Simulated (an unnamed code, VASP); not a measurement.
# The cost of calculations on Pb4Te4

The system is a slab of composition Pb4Te4. A run at the HSE06 level (8 atoms, 4×4×1 k mesh) took 9.3 s in the unnamed code, on one NVIDIA GB200 GPU and 8 threads of an Arm Neoverse V2.

Cell: 8 atoms, edges of 4.554, 4.554 and 22.660 Å, angles of 90°. Single points with forces, populations and analysis of states, run with the unnamed code. Settings: a 4×4×1 k mesh; no spin polarisation. Each one ran with one NVIDIA GB200 GPU and 8 threads of an Arm Neoverse V2.

| Method | Basis | Gap (eV) | Largest force (eV/Å) | Wall time |
| --- | --- | --- | --- | --- |
| r²SCAN | PAW, 500 eV | 1.50 | 0.079 | 2.4 s |
| HSE06 | PAW, 420 eV | 1.64 | 0.076 | 9.3 s |

No cost ratio is given, since the runs differ in settings.

The cell is the same as above. Single points with forces and stress, computed with VASP 6.6.1. Settings: plane waves to 520 eV with PAW (Pb_d, Te); no spin polarisation.

| Method | k mesh | Gap (eV) | Largest force (eV/Å) | Hardware | Notes |
| --- | --- | --- | --- | --- | --- |
| PBEsol | 6×6×1 | 1.20 | 0.027 | 1 MPI rank, Intel Xeon (Emerald Rapids) | also fields on a grid |
| r²SCAN | 4×4×1 | 1.50 | 0.089 | 1 MPI rank, AMD EPYC 9R45 (Zen 5) |  |

Another structure of this composition, at the start: 8 atoms, edges of 4.622, 4.622 and 23.804 Å, angles of 90°. Relaxation of the atoms, computed with the unnamed code. Further output: fields on a grid. Settings: plane waves to 500 eV with PAW (an earlier set); a 6×6×1 k mesh; no spin polarisation. r²SCAN took 87 s on 4 threads of an Intel Xeon Platinum 8488C (Sapphire Rapids). Result: gap 1.60 eV.

The HSE06 run was launched with `dft run in.yaml --threads 8 --pin off --max-ram 118750MiB --runs-dir r --events-out ev --progress --plain --backend cuda --devices 0, --max-vram 170GiB`.

Each time is the wall time of a single run on a host shared with other jobs, which makes it rough. Other jobs may have used the GPU too. The times of the unnamed code are those of a development build of December 2026. Gaps lie between the cell's highest filled and lowest empty level on the k mesh. Results belong to these settings; their convergence is not shown here.
